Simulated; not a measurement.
# C2H7OSi: results and run times by method

C2H7OSi (SMILES C[CH+]O[SiH3]) has 11 atoms, and is taken here with a charge of +1 and with spin multiplicity 1. A run at the r²SCAN-D4/def2-SVP level (95 basis functions) finished in 1.5 s, on 2 threads of an Arm Neoverse V1.

Neighbour distances include: Si–O 1.76 Å, C–O 1.24 Å, C–C 1.45 Å, Si–H 1.45 to 1.46 Å. Single points, run with an electronic-structure code. Each one ran with 2 threads of an Arm Neoverse V1.
- r²SCAN-D4 (def2-SVP, 95 functions; no search from other starts): 1.5 s; energy −444.54229 hartree
- HF (STO-3G, 31 functions): 0.12 s; energy −438.16258 hartree

No ratio is drawn from the two times, since the runs differ in settings.

The r²SCAN-D4/def2-SVP run was launched with `dft run input.yaml --threads 2 --pin off --max-ram 4350MiB --events-out events.jsonl --progress --plain --runs-dir runs`.

Each time is the wall time of a single run on a shared host, where other jobs can slow it. The program was a development build of December 2026, and later builds may differ in speed. Unless noted, its times include a search for a lower state from other starts. Results belong to these settings; their convergence is not shown here.
